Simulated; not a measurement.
# What B97M-V and ωB97 cost for SiPH4Cl

SiPH4Cl (SMILES P[SiH2]Cl) has 7 atoms, and is taken here as neutral and with spin multiplicity 3, which need not be its ground state. A run at the ωB97/cc-pVTZ-DK level (158 basis functions) took 71 s, on 2 threads of an Arm Neoverse V1.

Neighbour distances: Si–Cl 2.06 Å, Si–P 2.25 Å, P–H 1.42 Å, Si–H 1.48 Å. Single points, computed with an electronic-structure code. Settings: unrestricted. Each one ran with 2 threads of an Arm Neoverse V1.
- B97M-V (aug-cc-pVTZ, 242 functions; no search from other starts): 21 s; energy −1093.06512 hartree
- ωB97 (cc-pVTZ-DK, 158 functions; density fitting): 71 s; energy −1096.16343 hartree

No ratio is drawn from the two times, since the runs differ in settings.

The ωB97/cc-pVTZ-DK run was launched with `dft run in.yaml --threads 2 --pin off --events-out ev --progress --plain --max-ram 4352MiB`.

Times are wall-clock times, each measured once on a shared host, where other jobs can slow it. The times of the program are those of a development build of December 2026. Unless noted, its times include a search for a lower state from other starts. The results hold for the settings shown, and need not be converged.
